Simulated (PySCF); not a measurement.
# The cost of calculations on C5H11N

C5H11N (SMILES CC=CN(C)C) has 17 atoms, and is taken here as neutral and with spin multiplicity 1. An NMR calculation at the PBE0/pcSseg-1 level (157 basis functions) finished in 20 s in PySCF, on 1 thread of an Intel Xeon Platinum 8488C (Sapphire Rapids).

Neighbour distances: C–N 1.40 to 1.45 Å, C–C 1.33 to 1.50 Å, C–H 1.08 to 1.10 Å. NMR calculations, run with PySCF 2.14.0 (with in-house routines). Settings: density fitting. Each one ran with 1 thread of an Intel Xeon Platinum 8488C (Sapphire Rapids).

| Method | Basis | Mean C shielding (ppm) | Mean H shielding (ppm) | HOMO–LUMO gap (eV) | Wall time | Notes |
| --- | --- | --- | --- | --- | --- | --- |
| LDA | 3-21G (76 functions) | 143.1 | 29.67 | 4.38 | 8.6 s | also fields on a grid |
| PBE0 | pcSseg-1 (157 functions) | 113.7 | 28.89 | 6.44 | 20 s | also field gradients |

No cost ratio is given, since the runs differ in settings.

Each time is the wall time of a single run on a host shared with other jobs, which makes it rough. Results belong to these settings; their convergence is not shown here.
